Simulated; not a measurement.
# What PBE and CCSD(T) cost for C4H2Li2

C4H2Li2 has 8 atoms, and is taken here with a charge of +1 and with spin multiplicity 2. A run at the CCSD(T)/def2-TZVPP level (190 basis functions) finished in 7.5 min, on 4 threads of an Arm Neoverse V2, building on an earlier run.

Neighbour distances: C–C 1.23 Å, Li–C 2.03 to 2.09 Å, Li–Li 2.43 Å, C–H 1.08 Å. Single points, run with an electronic-structure code. Settings: unrestricted; no search from other starts; started from an earlier run. Each one ran with 4 threads of an Arm Neoverse V2.
- PBE-D4 (def2-TZVP, 164 functions): 1.8 s; energy −168.08101 hartree
- r²SCAN-D4 (def2-TZVP, 164 functions): 3.5 s; energy −168.22348 hartree
- PBE0-D4 (def2-TZVP, 164 functions): 2.8 s; energy −168.08447 hartree
- CCSD(T) (def2-TZVPP, 190 functions; 4 frozen orbitals): 7.5 min; energy −167.92859 hartree, correlation energy −0.69712 hartree

No ratio to PBE-D4/def2-TZVP is drawn for r²SCAN-D4/def2-TZVP, PBE0-D4/def2-TZVP or CCSD(T)/def2-TZVPP, because of different settings or a start from an earlier run.

The CCSD(T)/def2-TZVPP run was launched with `dft run in.yaml --threads 4 --pin off --events-out ev --progress --plain --max-ram 3916MiB`.

Times are wall-clock times, each measured once on a shared host, where other jobs can slow it. The times of the program are those of a development build of December 2026. Results belong to these settings; their convergence is not shown here.
